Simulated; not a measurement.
# C2H8BGa: results and run times by method

C2H8BGa (SMILES BC[CH2][GaH2]) has 12 atoms, and is taken here as neutral and with spin multiplicity 1. A run at the CCSD(T)/def2-TZVPP level (253 basis functions) finished in 93 s, on 4 threads of an Intel Xeon at 2.8 GHz. Every run below took under five minutes.

Neighbour distances include: Ga–C 1.99 Å, C–C 1.53 Å, B–C 1.54 Å, Ga–H 1.57 to 1.58 Å. Single points, computed with an electronic-structure code. Each run used 4 threads of an Intel Xeon at 2.8 GHz.

| Method | Basis | Energy (hartree) | Correlation energy (hartree) | HOMO–LUMO gap (eV) | Dipole (D) | Wall time | Notes |
| --- | --- | --- | --- | --- | --- | --- | --- |
| LDA | def2-TZVPP (253 functions) | −2026.60757 | – | 3.39 | – | 1.4 s |  |
| BLYP-D4 | def2-TZVPP (253 functions) | −2030.73066 | – | 3.56 | – | 2.2 s |  |
| B97M-V | def2-TZVPP (253 functions) | −2030.36500 | – | 4.12 | – | 7.5 s |  |
| r²SCAN-D4 | def2-TZVPP (253 functions) | −2030.63526 | – | 4.17 | 1.55 | 4.4 s | also forces |
| HSE06-D4 | def2-TZVPP (253 functions) | −2030.31988 | – | 4.95 | – | 3.5 s |  |
| LC-ωPBE | def2-TZVPP (253 functions) | −2030.39902 | – | 10.75 | – | 3.0 s |  |
| PBE0-D4 | def2-TZVPP (253 functions) | −2030.32870 | – | 5.74 | – | 3.1 s |  |
| PBE-QIDH | def2-TZVPP (253 functions) | −2029.97119 | – | – | – | 6.0 s | 12 frozen orbitals |
| MP2 | def2-QZVPP (500 functions) | −2029.32905 | −0.96841 | – | – | 25 s | 12 frozen orbitals |
| RPA@PBE | def2-TZVPP (253 functions) | −2029.44147 | −1.18556 | – | – | 5.0 s | 12 frozen orbitals |
| CCSD(T) | def2-TZVPP (253 functions) | −2029.07820 | −0.76307 | – | – | 93 s | 12 frozen orbitals |

With matching settings and hardware, PBE-QIDH/def2-TZVPP took about 4.4 times as long as LDA/def2-TZVPP, RPA@PBE/def2-TZVPP about 3.7 times and CCSD(T)/def2-TZVPP about 68 times. No ratio to LDA/def2-TZVPP is drawn for r²SCAN-D4/def2-TZVPP or MP2/def2-QZVPP, since the runs differ in settings.

The CCSD(T)/def2-TZVPP run was launched with `dft run in.yaml --threads 4 --pin off --events-out ev --progress --plain --max-ram 10444MiB`.

Times are wall-clock times, each measured once on a shared host, where other jobs can slow it. The times of the program are those of a development build of December 2026. Unless noted, its times include a search for a lower state from other starts. Results belong to these settings; their convergence is not shown here.
